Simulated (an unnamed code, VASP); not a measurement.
# YVO4: results and run times by method

The system is a crystal of composition YVO4. A relaxation of cell and atoms at the HSE06 level (12 atoms, 3×3×3 k mesh) took 2.0 min in the unnamed code, on 4 threads of an Intel Xeon 6975P-C (Granite Rapids).

Starting cell: 12 atoms, space group I4_1/a, edges of 6.647 Å, angles of 135.5°, 135.5° and 64.7°, 11.84 Å³ per atom. Relaxations of cell and atoms, computed with the unnamed code. Further output: fields on a grid. Settings: plane waves to 520 eV with PAW; no spin polarisation.
- PBE (5×5×5 mesh): 39 s on 4 threads of an Arm Neoverse V1; relaxed volume 12.08 Å³/atom, gap 2.74 eV
- r²SCAN (5×5×5 mesh): 51 s on 4 threads of an Arm Neoverse V2; relaxed volume 11.80 Å³/atom, gap 3.18 eV
- HSE06 (3×3×3 mesh): 2.0 min on 4 threads of an Intel Xeon 6975P-C (Granite Rapids); relaxed volume 11.74 Å³/atom, gap 4.53 eV

No ratio to PBE is drawn for r²SCAN or HSE06, since the runs differ in hardware or settings. The cell relaxes to 11.80 Å³ per atom with r²SCAN, against 12.08 with PBE.

Another cell: 12 atoms, space group I4_1/a, edges of 6.521 Å, angles of 135.3°, 135.3° and 65.1°, 11.27 Å³ per atom. Single points with forces and stress, computed with VASP 6.6.1. Settings: no spin polarisation. Hardware for each run: 1 MPI rank on an AMD EPYC (Zen 5).
- LDA (plane waves to 600 eV with PAW (O, V_sv, Y_sv); 4×4×4 mesh): gap 2.77 eV, pressure 1.1 GPa, largest force 0.224 eV/Å
- r²SCAN (plane waves to 660 eV with PAW (O, V_sv, Y_sv); 4×4×4 mesh; also fields on a grid): gap 3.21 eV, pressure 8.8 GPa, largest force 0.210 eV/Å
- HSE06 (plane waves to 520 eV with PAW (O, V_sv, Y_sv); 3×3×3 mesh; PRECFOCK = Fast; also fields on a grid): gap 4.42 eV, pressure 6.0 GPa, largest force 0.317 eV/Å

The HSE06 (unnamed code) run was launched with `dft run input.yaml --threads 4 --pin off --max-ram 10240MiB --backend cpu --events-out ev --progress --plain --runs-dir out`.

Each time is the wall time of a single run on a shared host, where other jobs can slow it. The times of the unnamed code are those of a development build of December 2026. Gaps are read on the k mesh, which can miss the band edges. Results belong to these settings; their convergence is not shown here.
